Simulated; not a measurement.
The cost of calculations on NaSbH3

NaSbH3 has 5 atoms, and is taken here with a charge of +1 and with spin multiplicity 1. A run at the CCSD(T)/def2-TZVPPD level (142 basis functions) needed 22 s, on 2 threads of an Arm Neoverse V2. Every run below took under a minute.

Neighbour distances: Na–Sb 3.13 Å, Sb–H 1.69 Å. Single points, run with an electronic-structure code. Settings: core potential. Each one ran with 2 threads of an Arm Neoverse V2.

Method     Basis                        Energy (hartree)  Correlation energy (hartree)  HOMO–LUMO gap (eV)  Wall time  Notes
BLYP-D4    def2-TZVPPD (142 functions)  −404.07969        –                             –                   1.6 s
PBE-D4     def2-TZVPPD (142 functions)  −404.00385        –                             –                   1.4 s
B97M-V     def2-TZVPPD (142 functions)  −404.09611        –                             –                   6.5 s
r²SCAN-D4  def2-TZVPPD (142 functions)  −404.19616        –                             –                   2.7 s
B3LYP-D4   def2-TZVPPD (142 functions)  −404.23563        –                             –                   2.1 s
HSE06-D4   def2-TZVPPD (142 functions)  −404.02853        –                             –                   2.4 s
PBE0-D4    def2-TZVPPD (142 functions)  −404.03600        –                             6.43                2.2 s
B2PLYP     def2-TZVPPD (142 functions)  −403.85070        –                             –                   3.0 s      5 frozen orbitals
MP2        def2-QZVPPD (245 functions)  −403.47072        −0.78945                      –                   4.5 s      5 frozen orbitals
CCSD(T)    def2-TZVPPD (142 functions)  −403.22850        −0.55584                      –                   22 s       5 frozen orbitals

On like hardware and at like settings, PBE0-D4/def2-TZVPPD took about 1.6 times as long as PBE-D4/def2-TZVPPD, B2PLYP/def2-TZVPPD about 2.2 times and CCSD(T)/def2-TZVPPD about 16 times. No ratio to PBE-D4/def2-TZVPPD is drawn for MP2/def2-QZVPPD, since the runs differ in settings.

The CCSD(T)/def2-TZVPPD run was launched with:
    dft run in.yaml --threads 2 --pin off --events-out ev --progress --plain --max-ram 5222MiB

Each time is the wall time of a single run on a host shared with other jobs, which makes it rough. The times of the program are those of a development build of December 2026. Unless noted, its times include a search for a lower state from other starts. Results belong to these settings; their convergence is not shown here.
